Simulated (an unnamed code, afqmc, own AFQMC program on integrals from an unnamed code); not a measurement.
# How long does CCSDT(Q) take for GaPH?

GaPH has 3 atoms, and is taken here as neutral and with spin multiplicity 2. A run at the CCSDT(Q)/cc-pVDZ level (50 basis functions) finished in 38 s in the unnamed code, on 1 thread of an Arm Neoverse V2.

Neighbour distances: Ga–P 2.40 Å, Ga–H 1.62 Å. Single points, computed with the unnamed code.

| Method | Basis | Energy (hartree) | Correlation energy (hartree) | Dipole (D) | Wall time | Hardware | Notes |
| --- | --- | --- | --- | --- | --- | --- | --- |
| BLYP | cc-pVDZ (50 functions) | −2266.75965 | – | – | 12 s | 1 thread, Arm Neoverse V2 | unrestricted |
| PBE | cc-pVDZ (50 functions) | −2266.23548 | – | – | 11 s | 1 thread, Arm Neoverse V2 | unrestricted |
| r²SCAN | cc-pVDZ (50 functions) | −2266.64543 | – | 1.40 | 32 s | 1 thread, Arm Neoverse V2 | unrestricted; also forces |
| HF | cc-pVDZ (50 functions) | −2264.48974 | – | – | 3.7 s | 1 thread, Arm Neoverse V2 | unrestricted |
| B3LYP | cc-pVDZ (50 functions) | −2266.75545 | – | – | 17 s | 1 thread, Arm Neoverse V2 | unrestricted |
| HSE06 | cc-pVDZ (50 functions) | −2266.29554 | – | – | 15 s | 1 thread, Arm Neoverse V2 | unrestricted |
| PBE0 | cc-pVDZ (50 functions) | −2266.30270 | – | 1.37 | 14 s | 1 thread, Arm Neoverse V2 | unrestricted; also forces |
| B2PLYP | cc-pVDZ (50 functions) | −2266.13321 | – | – | 15 s | 1 thread, Arm Neoverse V2 | 19 frozen orbitals; unrestricted |
| RPA@PBE | cc-pVDZ (50 functions) | −2264.72770 | −0.28874 | – | 13 s | 1 thread, Arm Neoverse V2 | 19 frozen orbitals; unrestricted |
| MRCISD+Q(5,4) | cc-pVDZ (50 functions) | −2264.65133 | – | – | 5.5 s | 1 thread, Arm Neoverse V2 | frozen core; restricted open-shell |
| CCSD(T) | cc-pVDZ (50 functions) | −2264.64918 | −0.15944 | – | 21 s | 1 thread, Arm Neoverse V2 | 19 frozen orbitals; unrestricted; also forces |
| CCSD(T) | def2-TZVPP (104 functions) | −2264.72747 | −0.24573 | – | 8.0 s | 1 × NVIDIA H100 + 2 threads, AMD EPYC 7R13 (Zen 3) | 19 frozen orbitals; restricted open-shell |
| CCSDT | STO-3G (28 functions) | −2238.48542 | −0.04043 | – | 0.63 s | 1 thread, Arm Neoverse V2 | 19 frozen orbitals; unrestricted; no search from other starts |
| CCSDT(Q) | cc-pVDZ (50 functions) | −2264.65308 | −0.16334 | – | 38 s | 1 thread, Arm Neoverse V2 | 19 frozen orbitals; unrestricted |

No ratio to PBE/cc-pVDZ is drawn for the higher levels, because of different hardware or settings or searches for a lower state. ⟨S²⟩ of the unrestricted determinant reaches 2.37, against 0.75 for a pure spin state. CCSDT(Q)/cc-pVDZ lies 3.90 millihartree below CCSD(T)/cc-pVDZ. The T1 diagnostic reaches 0.086, so coupled cluster is less dependable here than usual.

Another geometry was used too. Neighbour distances: Ga–P 2.13 Å, Ga–H 1.55 Å. Single point, computed with afqmc (an in-house AFQMC program). Settings: cc-pVDZ (50 functions); unrestricted; 9 correlated electrons; integrals made beforehand. AFQMC/HF (phaseless, with the HF trial state; statistical error 1.52 millihartree) result: energy −2264.67537 hartree.

Another geometry was used too. Neighbour distances: Ga–P 2.14 Å, Ga–H 1.60 Å. The geometry need not be a minimum. Single points, computed with the unnamed code. Settings: cc-pVDZ (50 functions); unrestricted. Each run used 1 thread of an Arm Neoverse N1.

| Method | Energy (hartree) | Correlation energy (hartree) | Wall time | Notes |
| --- | --- | --- | --- | --- |
| PBE | −2266.26452 | – | 18 s |  |
| MP2 | −2264.63696 | −0.14737 | 18 s | 19 frozen orbitals; also forces |

No cost ratio is given, since the runs differ in settings.

The CCSDT(Q)/cc-pVDZ run was launched with `dft run in.yaml --threads 1 --pin off --events-out ev --progress --plain --max-ram 2393MiB`.

Times are wall-clock times, each measured once on a shared host, where other jobs can slow it. Other jobs may have used the GPU too. The unnamed code was a development build of December 2026, and later builds may differ in speed. Unless noted, its times include a search for a lower state from other starts. Results belong to these settings; their convergence is not shown here.
